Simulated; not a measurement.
# How long does HSE06 take for B12As11Br?

The system is a supercell of composition B12As11Br with a charge of +1 per cell. A run at the HSE06 level (24 atoms, 1×1×1 shifted k mesh) finished in 8.4 s, on one NVIDIA H100 GPU and 4 threads of an AMD EPYC 7R13 (Zen 3).

Cell: 24 atoms, edges of 6.743, 6.743 and 10.114 Å, angles of 60°, 13.55 Å³ per atom. Single points with forces, populations and analysis of states, computed with an electronic-structure code. Settings: a 1×1×1 shifted k mesh; spin-polarised; symmetry off.

| Method | Basis | Gap (eV) | Largest force (eV/Å) | Net moment (μB) | Wall time | Hardware |
| --- | --- | --- | --- | --- | --- | --- |
| r²SCAN | PAW, 500 eV | 0.78 | 0.199 | 1.00 | 22 s | 4 threads, AMD EPYC 7R13 (Zen 3) |
| HSE06 | PAW, 420 eV | – | 0.129 | – | 8.4 s | 1 × NVIDIA H100 + 4 threads, AMD EPYC 7R13 (Zen 3) |

No ratio is drawn from the two times, since the runs differ in hardware and settings. At one k point in this cell, the results of HSE06 may be off.

The HSE06 run was launched with `dft run in.yaml --threads 4 --pin off --max-ram 42750MiB --runs-dir r --events-out ev --progress --plain --backend cuda --devices 0, --max-vram 37GiB`.

Times are wall-clock times, each measured once on a shared host, where other jobs can slow it. Other jobs may have used the GPU too. The times of the program are those of a development build of December 2026. With spin, its times can include a search for a lower state. Gaps lie between the cell's highest filled and lowest empty level on the k mesh. The 1×1×1 mesh is coarse, and a denser one would cost more. Results belong to these settings; their convergence is not shown here.
